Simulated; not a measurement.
# How long does r²SCAN take for Nb2Sn2O7?

The system is a periodic cell of composition Nb2Sn2O7. A run at the r²SCAN level (22 atoms, 6×6×6 k mesh) finished in 61 s, on 8 threads of an Intel Xeon Platinum 8259CL (Cascade Lake). Every run below took under five minutes.

Cell: 22 atoms, space group Fd-3m, edges of 7.568 Å, angles of 60°, 13.93 Å³ per atom. Single points, run with an electronic-structure code. Settings: a 6×6×6 k mesh; no spin polarisation. Each one ran with 8 threads of an Intel Xeon Platinum 8259CL (Cascade Lake).
- PBE (plane waves to 420 eV with PAW; started from an earlier run; also analysis of states): 14 s; gap 0.98 eV
- r²SCAN (plane waves to 500 eV with PAW; also forces, stress, bands on a path, DOS, populations and fields on a grid): 61 s; gap 1.07 eV, pressure −3.8 GPa, largest force 0.074 eV/Å

No ratio is drawn from the two times, since the runs differ in settings.

The r²SCAN run was launched with `dft run input.yaml --threads 8 --pin off --max-ram 22528MiB --backend cpu --events-out ev --progress --plain --runs-dir out`.

Times are wall-clock times, each measured once on a shared host, where other jobs can slow it. The times of the program are those of a development build of December 2026. Gaps are read on the k mesh, which can miss the band edges. Results belong to these settings; their convergence is not shown here.
